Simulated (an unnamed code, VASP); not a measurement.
# SrAuI3 at 2 levels of theory: results, times and hardware

The system is a crystal of composition SrAuI3. A relaxation of cell and atoms at the r²SCAN+rVV10 level (10 atoms, 4×4×4 k mesh) took 3.3 min in the unnamed code, on 2 threads of an AMD EPYC 7R13 (Zen 3).

Starting cell: 10 atoms, space group R-3, edges of 8.570 Å, angles of 55°, 39.30 Å³ per atom. Relaxation of cell and atoms, run with the unnamed code. Settings: plane waves to 500 eV with PAW; a 4×4×4 k mesh; no spin polarisation. r²SCAN+rVV10 took 3.3 min on 2 threads of an AMD EPYC 7R13 (Zen 3). Result: relaxed volume 39.18 Å³/atom, gap 2.49 eV.

The cell is the same as at the start above. Single point with forces and stress, computed with VASP 6.6.1. Settings: plane waves to 500 eV with PAW (Au, I, Sr_sv); a 4×4×4 k mesh; no spin polarisation. PBEsol result: gap 2.11 eV, pressure 0.0 GPa, largest force 0.021 eV/Å.

The r²SCAN+rVV10 run was launched with `dft run input.yaml --threads 2 --pin off --max-ram 20275MiB --backend cpu --events-out ev --progress --plain --runs-dir out`.

Each time is the wall time of a single run on a host shared with other jobs, which makes it rough. The unnamed code was a development build of December 2026, and later builds may differ in speed. Gaps are read on the k mesh, which can miss the band edges. The results hold for the settings shown, and need not be converged.
